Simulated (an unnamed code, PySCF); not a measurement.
# Timings for C2H11BN2: r²SCAN and more

C2H11BN2 (SMILES [BH3-][NH2+]CCN) has 16 atoms, and is taken here as neutral and with spin multiplicity 1. An NMR calculation at the CAM-B3LYP/pcSseg-2 level (334 basis functions) finished in PySCF.

Neighbour distances include: C–N 1.46 Å, C–C 1.53 Å, B–N 1.64 Å, N–H 1.01 to 1.02 Å. Single points, computed with the unnamed code. Each one ran with 2 threads of an Intel Xeon at 2.7 GHz.
- r²SCAN-D4 (def2-SVP, 125 functions; no search from other starts): 3.0 s; energy −216.88402 hartree
- HF (STO-3G, 36 functions): 0.30 s; energy −213.06900 hartree

No cost ratio is given, since the runs differ in settings.

Another geometry was used too. Neighbour distances include: C–N 1.44 to 1.47 Å, B–N 1.63 Å, C–C 1.53 Å, N–H 1.02 Å. NMR calculation, computed with PySCF 2.14.0 (with in-house routines). Settings: pcSseg-2 (334 functions); density fitting; CAM-B3LYP. Result: mean C shielding 130.1 ppm, mean H shielding 29.25 ppm, HOMO–LUMO gap 9.32 eV.

The r²SCAN-D4/def2-SVP run was launched with `dft run input.yaml --threads 2 --pin off --max-ram 4350MiB --events-out events.jsonl --progress --plain --runs-dir runs`.

Each time is the wall time of a single run on a host shared with other jobs, which makes it rough. The unnamed code was a development build of December 2026, and later builds may differ in speed. Unless noted, its times include a search for a lower state from other starts. The results hold for the settings shown, and need not be converged.
